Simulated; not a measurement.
# Timings for SrO: PBE, r²SCAN and more

The system is a crystal of composition SrO. A run at the r²SCAN level (6 atoms, 6×6×6 k mesh) took 22 s, on 1 thread of an Arm Neoverse V1, building on an earlier run.

Cell: 6 atoms, space group R-3m, edges of 9.559 Å, angles of 21.8°, 17.58 Å³ per atom. Single points, run with an electronic-structure code. Settings: a 6×6×6 k mesh; no spin polarisation. Each one ran with 1 thread of an Arm Neoverse V1.

| Method | Basis | Gap (eV) | Pressure (GPa) | Largest force (eV/Å) | Wall time | Notes |
| --- | --- | --- | --- | --- | --- | --- |
| PBE | PAW, 420 eV | 3.50 | 0.0 | 0.000 | 57 s | also forces, stress, bands on a path, DOS, Bader charges, populations and fields on a grid |
| PBEsol | PAW, 420 eV | 3.40 | −3.6 | 0.011 | 56 s | also forces, stress, bands on a path, DOS, Bader charges, populations and fields on a grid |
| r²SCAN | PAW, 500 eV | 3.99 | – | – | 22 s | started from an earlier run; also analysis of states |

No ratio to PBE is drawn for r²SCAN, since the runs differ in settings.

The r²SCAN run was launched with `dft run input.yaml --threads 1 --pin off --max-ram 2560MiB --backend cpu --events-out ev --progress --plain --runs-dir out`.

Each time is the wall time of a single run on a host shared with other jobs, which makes it rough. The program was a development build of December 2026, and later builds may differ in speed. Gaps are read on the k mesh, which can miss the band edges. The results hold for the settings shown, and need not be converged.
